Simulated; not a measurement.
# The cost of calculations on CuSn3

The system is a crystal of composition CuSn3. A relaxation of cell and atoms at the r²SCAN level (8 atoms, 6×6×8 k mesh) needed 11 min, on 1 thread of an Intel Xeon 6975P-C (Granite Rapids).

Starting cell: 8 atoms, space group P6_3/mmc, edges of 6.623, 6.623 and 5.005 Å, angles of 90°, 90° and 120°, 23.76 Å³ per atom. Relaxations of cell and atoms, run with an electronic-structure code. Settings: a 6×6×8 k mesh; no spin polarisation.
- PBE (plane waves to 420 eV with PAW; also fields on a grid): 20 min on 1 thread of an Arm Neoverse V1; relaxed volume 25.95 Å³/atom, no gap
- PBEsol (plane waves to 420 eV with PAW; also fields on a grid): 5.1 min on 2 threads of an Arm Neoverse V2; relaxed volume 23.68 Å³/atom, no gap
- r²SCAN (plane waves to 500 eV with PAW): 11 min on 1 thread of an Intel Xeon 6975P-C (Granite Rapids); relaxed volume 25.08 Å³/atom, no gap

No ratio to PBE is drawn for r²SCAN, since the runs differ in hardware and settings.

The r²SCAN run was launched with `dft run input.yaml --threads 1 --pin off --max-ram 2560MiB --backend cpu --events-out ev --progress --plain --runs-dir out`.

Each time is the wall time of a single run on a shared host, where other jobs can slow it. The program was a development build of December 2026, and later builds may differ in speed. The results hold for the settings shown, and need not be converged.
